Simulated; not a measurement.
# What HF and r²SCAN cost for CH2BrCl

CH2BrCl (SMILES Cl[CH-][BrH+]) has 5 atoms, and is taken here as neutral and with spin multiplicity 1. A run at the r²SCAN-D4/def2-SVP level (74 basis functions) finished in 2.1 s, on 1 thread of an Arm Neoverse V2. Every run below took under ten seconds.

Neighbour distances: C–Br 2.08 Å, C–Cl 1.75 Å, Br–H 1.42 Å, C–H 1.10 Å. Single points, run with an electronic-structure code. Each one ran with 1 thread of an Arm Neoverse V2.
- r²SCAN-D4 (def2-SVP, 74 functions; no search from other starts): 2.1 s; energy −3072.95940 hartree
- HF (STO-3G, 34 functions): 0.16 s; energy −3037.61947 hartree

No ratio is drawn from the two times, since the runs differ in settings.

The r²SCAN-D4/def2-SVP run was launched with `dft run input.yaml --threads 1 --pin off --max-ram 2610MiB --events-out events.jsonl --progress --plain --runs-dir runs`.

Each time is the wall time of a single run on a shared host, where other jobs can slow it. The program was a development build of December 2026, and later builds may differ in speed. Unless noted, its times include a search for a lower state from other starts. Results belong to these settings; their convergence is not shown here.
